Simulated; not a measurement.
Timings for In2P2: PBE, PBE0 and more

In2P2 has 4 atoms, and is taken here with a charge of −1 and with spin multiplicity 2. A run at the PBE0-D4/def2-TZVPD level (198 basis functions) finished in 2.7 s, on 4 threads of an AMD EPYC 9R45 (Zen 5). Every run below took under ten seconds.

Neighbour distances: In–P 2.76 Å, P–P 2.07 Å. Single points, run with an electronic-structure code. Settings: def2-TZVPD (198 functions); unrestricted; no search from other starts; core potential. Each run used 4 threads of an AMD EPYC 9R45 (Zen 5).

Method     Energy (hartree)  Wall time  Notes
PBE-D4     −1062.83171       1.6 s      started from an earlier run
r²SCAN-D4  −1063.21307       2.8 s      started from an earlier run
PBE0-D4    −1062.87009       2.7 s

No ratio to PBE-D4 is drawn for r²SCAN-D4 or PBE0-D4, because of different settings or a start from an earlier run. The highest filled level lies above zero in at least one run, where the extra charge is then held only by the finite basis.

The PBE0-D4 run was launched with:
    dft run in.yaml --threads 4 --pin off --events-out ev --progress --plain --max-ram 4787MiB

Each time is the wall time of a single run on a host shared with other jobs, which makes it rough. The program was a development build of December 2026, and later builds may differ in speed. Results belong to these settings; their convergence is not shown here.
